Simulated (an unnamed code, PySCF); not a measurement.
# Timings for SiF2: PBE, CCSD(T) and more

SiF2 has 3 atoms, and is taken here with a charge of −1 and with spin multiplicity 2.

Neighbour distances: Si–F 1.71 Å. Single points, computed with the unnamed code. Settings: def2-TZVPP (104 functions); unrestricted. Hardware for each run: 1 thread of an Arm Neoverse V2.

| Method | Energy (hartree) | Correlation energy (hartree) | Wall time | Notes |
| --- | --- | --- | --- | --- |
| BLYP | −489.37155 | – | 1.9 s |  |
| PBE | −489.04474 | – | 1.9 s |  |
| r²SCAN | −489.26994 | – | 4.8 s |  |
| HF | −487.99755 | – | 1.0 s |  |
| B3LYP | −489.40167 | – | 2.5 s |  |
| PBE0-D4 | −489.06662 | – | 2.4 s |  |
| ωB97M-V | −489.31345 | – | 9.3 s |  |
| B2PLYP | −489.15624 | – | 4.2 s | 7 frozen orbitals |
| MP2 | −488.60098 | −0.60342 | 1.4 s | 7 frozen orbitals |
| RPA@PBE | −488.88468 | −0.92996 | 3.3 s | 7 frozen orbitals |
| CCSD(T) | −488.63055 | −0.63300 | 12 s | 7 frozen orbitals |

No ratio to PBE is drawn for the higher levels, because of different settings or searches for a lower state. MP2 gives 95 % of the correlation energy of CCSD(T).

Another geometry was used too. Neighbour distances: Si–F 1.68 Å. Single points, run with PySCF 2.14.0. Settings: def2-TZVPPD (128 functions); unrestricted; density fitting. Hardware for each run: 1 thread of an Intel Xeon Platinum 8259CL (Cascade Lake).

| Method | Energy (hartree) | Correlation energy (hartree) | Notes |
| --- | --- | --- | --- |
| PBE-D4 | −489.05614 | – |  |
| r²SCAN-D4 | −489.27893 | – |  |
| PBE0-D4 | −489.07530 | – |  |
| B2PLYP | −489.16727 | – | 7 frozen orbitals |
| MP2 | −488.61480 | −0.60930 | 7 frozen orbitals |
| CCSD(T) | −488.64575 | −0.64025 | 7 frozen orbitals |

The highest filled level lies above zero in at least one run, where the extra charge is then held only by the finite basis. MP2 gives 95 % of the correlation energy of CCSD(T).

The CCSD(T)/def2-TZVPPD run was launched with `python input.py`.

Times are wall-clock times, each measured once on a host shared with other jobs, which makes it rough. The times of the unnamed code are those of a development build of December 2026. Unless noted, its times include a search for a lower state from other starts. The results hold for the settings shown, and need not be converged.
